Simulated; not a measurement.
C6H3BrN2: results and run times by method

C6H3BrN2 (SMILES C#Cc1ncc(Br)cn1) has 12 atoms, and is taken here as neutral and with spin multiplicity 1. A run at the CCSD(T)/def2-SVP level (159 basis functions) finished in 58 s, on 4 threads of an Arm Neoverse V2.

Neighbour distances: C–Br 1.88 Å, C–N 1.33 to 1.34 Å, C–C 1.22 to 1.44 Å, C–H 1.07 to 1.10 Å. Single points, run with an electronic-structure code. Each one ran with 4 threads of an Arm Neoverse V2.

Method   Basis                       Energy (hartree)  Correlation energy (hartree)  Wall time  Notes
MP2      def2-TZVPP (338 functions)  −2911.88402       −1.57746                      11 s       17 frozen orbitals
CCSD(T)  def2-SVP (159 functions)    −2910.99699       −1.38596                      58 s       17 frozen orbitals

No cost ratio is given, since the runs differ in settings.

Another geometry was used too. Neighbour distances: C–Br 1.89 Å, C–N 1.31 to 1.33 Å, C–C 1.20 to 1.42 Å, C–H 1.05 to 1.08 Å. Single point, computed with an electronic-structure code. Settings: def2-SVP (159 functions); no search from other starts. r²SCAN-D4 took 2.0 s on 4 threads of an Arm Neoverse V2. Result: energy −2913.25429 hartree.

The CCSD(T)/def2-SVP run was launched with:
    dft run input.yaml --threads 4 --pin off --max-ram 7830MiB --events-out events.jsonl --progress --plain --runs-dir runs

Each time is the wall time of a single run on a host shared with other jobs, which makes it rough. The times of the program are those of a development build of December 2026. Unless noted, its times include a search for a lower state from other starts. The results hold for the settings shown, and need not be converged.
